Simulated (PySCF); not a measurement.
# The cost of calculations on C2H4Br

C2H4Br (SMILES [CH2]CBr) has 7 atoms, and is taken here as neutral and with spin multiplicity 2. A run at the B3LYP-D3(BJ)/def2-TZVP level (134 basis functions) needed 5.9 s in PySCF, on 1 thread of an Arm Neoverse V1. Every run below took under a minute.

Neighbour distances: C–Br 2.02 Å, C–C 1.45 Å, C–H 1.09 to 1.10 Å. Single points, run with PySCF 2.14.0 (with in-house routines). Settings: def2-TZVP (134 functions); unrestricted; density fitting. Hardware for each run: 1 thread of an Arm Neoverse V1.

| Method | Energy (hartree) | Dipole (D) | Wall time |
| --- | --- | --- | --- |
| LDA | −2648.44352 | 1.96 | 7.2 s |
| PBE-D3(BJ) | −2652.25049 | 1.97 | 8.6 s |
| r²SCAN-D3(BJ) | −2652.68301 | 2.14 | 16 s |
| HF | −2650.46530 | 2.39 | 2.8 s |
| B3LYP-D3(BJ) | −2652.78652 | 2.07 | 5.9 s |
| BHandHLYP | −2652.68523 | 2.19 | 6.1 s |
| HSE06 | −2652.33700 | 2.09 | 11 s |

At the same numerical settings on the same kind of machine, HSE06 took about 1.3 times as long as PBE-D3(BJ). No ratio to PBE-D3(BJ) is drawn for r²SCAN-D3(BJ), since the runs differ in settings.

Each time is the wall time of a single run on a shared host, where other jobs can slow it. Results belong to these settings; their convergence is not shown here.
